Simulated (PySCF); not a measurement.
# Timings for C5H6S2: KT3, PBE0 and more

C5H6S2 (SMILES CSc1cccs1) has 13 atoms, and is taken here as neutral and with spin multiplicity 1. An NMR calculation at the PBE0/pcSseg-2 level (350 basis functions) finished in 62 s in PySCF, on 1 thread of an Arm Neoverse V1. Every run below took under five minutes.

Neighbour distances: C–S 1.71 to 1.79 Å, C–C 1.36 to 1.42 Å, C–H 1.08 to 1.09 Å. NMR calculations, computed with PySCF 2.14.0 (with in-house routines). Settings: pcSseg-2 (350 functions); density fitting. Each one ran with 1 thread of an Arm Neoverse V1.

| Method | Mean C shielding (ppm) | Mean H shielding (ppm) | HOMO–LUMO gap (eV) | Wall time | Notes |
| --- | --- | --- | --- | --- | --- |
| KT3 | 78.2 | 26.81 | 3.69 | 80 s |  |
| B97-2 | 72.9 | 26.81 | 5.17 | 59 s |  |
| PBE0 | 71.4 | 26.68 | 5.44 | 62 s | also field gradients |
| ωB97X-D | 69.7 | 26.82 | 8.86 | 79 s |  |

With matching settings and hardware, ωB97X-D took about as long as KT3. No ratio to KT3 is drawn for PBE0, since the runs differ in settings.

Each time is the wall time of a single run on a host shared with other jobs, which makes it rough. Results belong to these settings; their convergence is not shown here.
